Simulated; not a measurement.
# The cost of calculations on C28H12ClMnN4

C28H12ClMnN4 has 46 atoms, and is taken here as neutral and with spin multiplicity 3, which need not be its ground state. A run at the MP2/def2-SVP level (557 basis functions) needed 27 s, on one NVIDIA H100 GPU and 4 threads of an AMD EPYC 7R13 (Zen 3), building on an earlier run. Every run below took under a minute.

Neighbour distances include: Mn–Cl 2.16 Å, Mn–N 2.02 Å, C–N 1.38 Å, C–C 1.23 to 1.44 Å. Single points, run with an electronic-structure code. Settings: unrestricted; no search from other starts. Each one ran with one NVIDIA H100 GPU and 4 threads of an AMD EPYC 7R13 (Zen 3).

| Method | Basis | Energy (hartree) | Correlation energy (hartree) | Wall time | Notes |
| --- | --- | --- | --- | --- | --- |
| BLYP-D4 | def2-TZVP (1146 functions) | −2904.57715 | – | 30 s | density fitting; started from an earlier run |
| PBE-D4 | def2-TZVP (1146 functions) | −2902.87086 | – | 28 s | density fitting; started from an earlier run |
| r²SCAN-D4 | def2-TZVP (1146 functions) | −2904.04127 | – | 50 s | density fitting; started from an earlier run |
| HF | STO-3G (199 functions) | −2861.41600 | – | 12 s |  |
| B3LYP-D4 | def2-TZVP (1146 functions) | −2904.92494 | – | 41 s | density fitting; started from an earlier run |
| PBE0-D4 | def2-TZVP (1146 functions) | −2902.92313 | – | 41 s | density fitting; started from an earlier run |
| MP2 | def2-SVP (557 functions) | −2897.39446 | −4.47713 | 27 s | 42 frozen orbitals; started from an earlier run |

No ratio to PBE-D4/def2-TZVP is drawn for the higher levels, because of different settings or a start from an earlier run. ⟨S²⟩ of the unrestricted determinant reaches 8.53, against 2.00 for a pure spin state.

The MP2/def2-SVP run was launched with `dft run in.yaml --threads 4 --pin off --events-out ev --progress --plain --max-ram 66560MiB --backend cuda --devices 0, --max-vram 37GiB`.

Each time is the wall time of a single run on a shared host, where other jobs can slow it. Other jobs may have used the GPU too. The times of the program are those of a development build of December 2026. Results belong to these settings; their convergence is not shown here.
